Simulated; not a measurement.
# CH3FSi2: results and run times by method

CH3FSi2 has 7 atoms, and is taken here as neutral and with spin multiplicity 1. A run at the CCSD(T)/def2-TZVPP level (188 basis functions) needed 28 s, on 2 threads of an Intel Xeon Platinum 8375C (Ice Lake).

Neighbour distances: Si–C 1.68 to 1.69 Å, F–H 0.93 Å, H–H 0.75 Å. No bond of normal length joins CSi2, HF and H2, which come within 2.45 Å. Single points, computed with an electronic-structure code. Settings: def2-TZVPP (188 functions). Each one ran with 2 threads of an Intel Xeon Platinum 8375C (Ice Lake).

| Method | Energy (hartree) | Correlation energy (hartree) | HOMO–LUMO gap (eV) | Wall time | Notes |
| --- | --- | --- | --- | --- | --- |
| PBE-D4 | −718.23529 | – | – | 1.4 s |  |
| r²SCAN-D4 | −718.54450 | – | – | 2.7 s |  |
| B3LYP-D4 | −718.72693 | – | – | 2.2 s |  |
| PBE0-D4 | −718.27973 | – | 4.77 | 2.2 s |  |
| ωB97M-V | −718.59052 | – | – | 5.5 s |  |
| CCSD(T) | −717.54591 | −0.70543 | – | 28 s | 12 frozen orbitals |

On like hardware and at like settings, r²SCAN-D4 took about 1.9 times as long as PBE-D4, ωB97M-V about 3.8 times and CCSD(T) about 19 times.

The CCSD(T) run was launched with `dft run in.yaml --threads 2 --pin off --events-out ev --progress --plain --max-ram 4352MiB`.

Times are wall-clock times, each measured once on a shared host, where other jobs can slow it. The times of the program are those of a development build of December 2026. Unless noted, its times include a search for a lower state from other starts. The results hold for the settings shown, and need not be converged.
